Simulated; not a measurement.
# CH3BCl2: results and run times by method

CH3BCl2 has 7 atoms, and is taken here as neutral and with spin multiplicity 1. A run at the B3LYP-D4/def2-TZVPP level (188 basis functions) finished in 2.8 s, on 2 threads of an Arm Neoverse V1. Every run below took under ten seconds.

Neighbour distances: C–Cl 1.71 Å, B–Cl 1.67 Å, C–H 1.08 Å, B–H 1.19 Å. No bond of normal length joins BHCl and CH2Cl, which come within 2.26 Å. Single points, run with an electronic-structure code. Settings: def2-TZVPP (188 functions). Each run used 2 threads of an Arm Neoverse V1.

| Method | Energy (hartree) | HOMO–LUMO gap (eV) | Wall time |
| --- | --- | --- | --- |
| PBE-D4 | −984.61476 | – | 2.0 s |
| r²SCAN-D4 | −984.97200 | – | 4.5 s |
| B3LYP-D4 | −985.11592 | – | 2.8 s |
| PBE0-D4 | −984.68160 | 3.54 | 2.9 s |
| ωB97M-V | −984.97057 | – | 8.5 s |

At the same numerical settings on the same kind of machine, r²SCAN-D4 took about 2.2 times as long as PBE-D4, and ωB97M-V about 4.3 times.

The B3LYP-D4 run was launched with `dft run in.yaml --threads 2 --pin off --events-out ev --progress --plain --max-ram 4352MiB`.

Times are wall-clock times, each measured once on a shared host, where other jobs can slow it. The program was a development build of December 2026, and later builds may differ in speed. Unless noted, its times include a search for a lower state from other starts. The results hold for the settings shown, and need not be converged.
